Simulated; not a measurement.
# The cost of calculations on C8H14O2

C8H14O2 has 24 atoms, and is taken here with a charge of −1 and with spin multiplicity 2. A run at the MP2/def2-SVP level (210 basis functions) needed 4.8 s, on 8 threads of an Arm Neoverse V1. Every run below took under ten seconds.

Neighbour distances: C–O 1.25 to 1.42 Å, C–C 1.41 to 1.53 Å, C–H 1.09 to 1.11 Å. Single points, computed with an electronic-structure code. Settings: def2-SVP (210 functions); unrestricted. Hardware for each run: 8 threads of an Arm Neoverse V1.
- PBE: 3.9 s; energy −462.79215 hartree
- r²SCAN: 7.8 s; energy −463.11157 hartree
- HF: 3.0 s; energy −460.43860 hartree
- B3LYP: 5.7 s; energy −463.38011 hartree
- MP2 (10 frozen orbitals): 4.8 s; energy −461.91977 hartree, correlation energy −1.48116 hartree

No ratio to PBE is drawn for r²SCAN, B3LYP or MP2, because of searches for a lower state.

The MP2 run was launched with `dft run molecule.yaml --threads 8 --pin off --max-ram 17400MiB --events-out events.jsonl --progress --plain --runs-dir runs`.

Times are wall-clock times, each measured once on a host shared with other jobs, which makes it rough. The times of the program are those of a development build of December 2026. Unless noted, its times include a search for a lower state from other starts. Results belong to these settings; their convergence is not shown here.
